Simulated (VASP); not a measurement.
# OsPd3 at 2 levels of theory: results, times and hardware

The system is a crystal of composition OsPd3. A relaxation of cell and atoms at the r²SCAN level (4 atoms, 4×4×4 k mesh) finished in 2.2 min in VASP, with 1 MPI rank on an Intel Xeon 6975P-C (Granite Rapids). Every run below took under five minutes.

Starting cell: 4 atoms, space group Pm-3m, edges of 3.798 Å, angles of 90°, 13.70 Å³ per atom. Relaxation of cell and atoms, computed with VASP 6.6.1. Settings: plane waves to 600 eV with PAW (Os, Pd); a 4×4×4 k mesh; no spin polarisation. r²SCAN took 2.2 min with 1 MPI rank on an Intel Xeon 6975P-C (Granite Rapids). Result: relaxed volume 14.72 Å³/atom, no gap.

The time of r²SCAN includes a first step with PBE, which took 9.9 s.

Starting cell: 4 atoms, space group Pm-3m, edges of 3.873 Å, angles of 90°, 14.52 Å³ per atom. Relaxation of cell and atoms, computed with VASP 6.6.1. Settings: plane waves to 600 eV with PAW (Os, Pd); a 5×5×5 k mesh; no spin polarisation. PBEsol took 36 s with 1 MPI rank on an Intel Xeon. Result: relaxed volume 14.26 Å³/atom, no gap.

Each step of the r²SCAN run was launched with `mpirun -np 1 vasp_std > vasp.out`.

Times are wall-clock times, each measured once on a host shared with other jobs, which makes it rough. The results hold for the settings shown, and need not be converged.
